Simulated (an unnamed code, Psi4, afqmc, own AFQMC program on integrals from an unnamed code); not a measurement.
# AlH: results and run times by method

AlH has 2 atoms, and is taken here as neutral and with spin multiplicity 1. A run at the full CI/cc-pVQZ level (89 basis functions) finished in 31 s in the unnamed code, on 1 thread of an Arm Neoverse V2.

Neighbour distances: Al–H 1.66 Å. The geometry need not be a minimum. Single points, run with the unnamed code.

| Method | Basis | Energy (hartree) | Correlation energy (hartree) | Dipole (D) | Wall time | Hardware | Notes |
| --- | --- | --- | --- | --- | --- | --- | --- |
| PBE | cc-pVQZ (89 functions) | −242.84327 | – | – | 1.9 s | 1 thread, Arm Neoverse V2 | unrestricted |
| r²SCAN | cc-pVQZ (89 functions) | −242.94741 | – | 0.04 | 4.3 s | 1 thread, Arm Neoverse V2 | unrestricted; also forces |
| HF | cc-pVQZ (89 functions) | −242.46423 | – | – | 1.6 s | 1 thread, Arm Neoverse V2 | unrestricted |
| B3LYP | cc-pVQZ (89 functions) | −243.01174 | – | – | 2.3 s | 1 thread, Arm Neoverse V2 | unrestricted |
| PBE0 | cc-pVQZ (89 functions) | −242.86564 | – | – | 0.57 s | 1 thread, Arm Neoverse V2 |  |
| ωB97M-V | cc-pVQZ (89 functions) | −242.96761 | – | 0.32 | 4.0 s | 1 thread, Arm Neoverse V2 | unrestricted; also forces |
| PBE-QIDH | cc-pVQZ (89 functions) | −242.77540 | – | – | 2.1 s | 1 thread, Arm Neoverse V2 | 5 frozen orbitals; unrestricted |
| MP2 | STO-3G (10 functions) | −239.52797 | −0.03318 | – | 0.06 s | 1 thread, Arm Neoverse V2 | no frozen orbitals |
| RPA@PBE | cc-pVQZ (89 functions) | −242.61421 | −0.16069 | – | 1.7 s | 1 thread, Arm Neoverse V2 | 5 frozen orbitals; unrestricted |
| SC-NEVPT2(2,6) | 6-31G* (21 functions) | −242.49080 | – | – | 0.69 s | 1 thread, Arm Neoverse V2 | frozen core |
| CCSD(T) | cc-pVQZ (89 functions) | −242.55001 | −0.08630 | – | 4.4 s | 1 thread, Arm Neoverse V2 | 5 frozen orbitals; also forces |
| BCCD(T) | cc-pVQZ (89 functions) | −242.55001 | −0.08631 | – | 1.4 s | 1 thread, Arm Neoverse V2 | 5 frozen orbitals |
| CCSDT(Q) | cc-pVQZ (89 functions) | −242.55043 | −0.08673 | – | 10 s | 1 thread, Arm Neoverse V2 | 5 frozen orbitals |
| full CI | cc-pVTZ (48 functions) | −242.54610 | – | – | 3.2 s | 1 × NVIDIA H100 + 1 thread, AMD EPYC 7R13 (Zen 3) | 5 frozen orbitals |
| full CI | cc-pVQZ (89 functions) | −242.55044 | – | – | 31 s | 1 thread, Arm Neoverse V2 | 5 frozen orbitals |

With matching settings and hardware, CCSDT(Q)/cc-pVQZ took about 7.4 times as long as BCCD(T)/cc-pVQZ, and full CI/cc-pVQZ about 23 times. No ratio to BCCD(T)/cc-pVQZ is drawn for full CI/cc-pVTZ, since the runs differ in hardware and settings. ⟨S²⟩ of the unrestricted determinant reaches 0.17, against 0.00 for a pure spin state. CCSDT(Q)/cc-pVQZ lies 0.42 millihartree below CCSD(T)/cc-pVQZ.

Neighbour distances at the start: Al–H 1.66 Å. Geometry optimisations, computed with the unnamed code.

| Method | Basis | Energy (hartree) | Correlation energy (hartree) | Dipole (D) | Wall time | Hardware | Notes |
| --- | --- | --- | --- | --- | --- | --- | --- |
| PBE-D4 | def2-TZVPP (56 functions) | −242.83836 | – | 0.17 | 1.6 s | 1 thread, Arm Neoverse V1 |  |
| r²SCAN-D4 | def2-TZVPP (56 functions) | −242.94179 | – | 0.03 | 3.0 s | 1 thread, Arm Neoverse V1 |  |
| B3LYP-D4 | def2-TZVPP (56 functions) | −243.00697 | – | 0.21 | 1.8 s | 1 thread, Arm Neoverse V1 |  |
| B2PLYP | def2-TZVPP (56 functions) | −242.86161 | – | – | 4.2 s | 1 thread, Arm Neoverse V1 | 5 frozen orbitals |
| MP2 | def2-TZVPP (56 functions) | −242.51975 | −0.06188 | – | 1.1 s | 1 thread, Arm Neoverse V1 | 5 frozen orbitals |
| CCSD(T) | cc-pV(T+d)Z | −242.54628 | −0.08388 | – | 2.5 s | 2 threads, AMD EPYC 7R13 (Zen 3) | 5 frozen orbitals |

No ratio to PBE-D4/def2-TZVPP is drawn for the higher levels, because of different hardware or settings or possibly different numbers of steps.

Another geometry was used too. Neighbour distances: Al–H 1.60 Å. Single point, computed with afqmc (an in-house AFQMC program). Settings: cc-pVTZ (48 functions); unrestricted; 4 correlated electrons; integrals made beforehand. AFQMC/CISD (phaseless, with the CISD trial state; statistical error 0.03 millihartree) on one NVIDIA H100 GPU and 2 threads of an AMD EPYC 7R13 (Zen 3): energy −242.54539 hartree.

Neighbour distances: Al–H 1.66 Å. Single points, computed with Psi4 1.11. Settings: def2-TZVPPD (65 functions). Hardware for each run: 1 thread of an Intel Xeon Platinum 8259CL (Cascade Lake).

| Method | Energy (hartree) | Correlation energy (hartree) | HOMO–LUMO gap (eV) | Dipole (D) | Notes |
| --- | --- | --- | --- | --- | --- |
| PBE | −242.83797 | – | 2.36 | 0.16 | also forces |
| r²SCAN | −242.94177 | – | 2.71 | 0.07 |  |
| HF | −242.45794 | – | 8.69 | 0.03 | also forces |
| PBE0 | −242.86016 | – | 4.03 | 0.12 |  |
| DSD-PBEP86 | −242.70241 | – | – | – | 5 frozen orbitals; density fitting for correlation |
| MP2 | −242.52023 | −0.06230 | – | – | 5 frozen orbitals |
| MP3 | −242.53453 | −0.07659 | – | – | 5 frozen orbitals |
| CCSD(T) | −242.54202 | −0.08409 | – | – | 5 frozen orbitals |

MP2 gives 74 % of the correlation energy of CCSD(T).

The full CI/cc-pVQZ run was launched with `dft run in.yaml --threads 1 --pin off --events-out ev --progress --plain --max-ram 2393MiB`.

Times are wall-clock times, each measured once on a shared host, where other jobs can slow it. Other jobs may have used the GPU too. The times of the unnamed code are those of a development build of December 2026. Unless noted, its times include a search for a lower state from other starts. Results belong to these settings; their convergence is not shown here.
